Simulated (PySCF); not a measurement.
# What HF and CCSD(T) cost for P2H5

P2H5 (SMILES P[PH3+]) has 7 atoms, and is taken here with a charge of +1 and with spin multiplicity 1. A run at the CCSD(T)/ma-def2-TZVP level (112 basis functions) took 29 s in PySCF, on 1 thread of an Arm Neoverse V1.

Neighbour distances: P–P 2.20 Å, P–H 1.41 to 1.43 Å. Single points, run with PySCF 2.14.0 (with in-house routines). Hardware for each run: 1 thread of an Arm Neoverse V1.
- HF (ma-def2-TZVP, 112 functions; density fitting): 0.48 s; energy −684.15065 hartree, HOMO–LUMO gap 13.37 eV
- ωB97X-D3(BJ) (def2-TZVP, 104 functions; density fitting): 1.5 s; energy −685.49245 hartree, HOMO–LUMO gap 12.00 eV
- MP2 (ma-def2-TZVP, 112 functions; 10 frozen orbitals): 2.4 s; energy −684.44228 hartree, correlation energy −0.29161 hartree
- CCSD(T) (ma-def2-TZVP, 112 functions; 10 frozen orbitals): 29 s; energy −684.50453 hartree, correlation energy −0.35385 hartree

No ratio to HF/ma-def2-TZVP is drawn for ωB97X-D3(BJ)/def2-TZVP, MP2/ma-def2-TZVP or CCSD(T)/ma-def2-TZVP, since the runs differ in settings. MP2/ma-def2-TZVP gives 82 % of the correlation energy of CCSD(T)/ma-def2-TZVP.

Times are wall-clock times, each measured once on a host shared with other jobs, which makes it rough. Results belong to these settings; their convergence is not shown here.
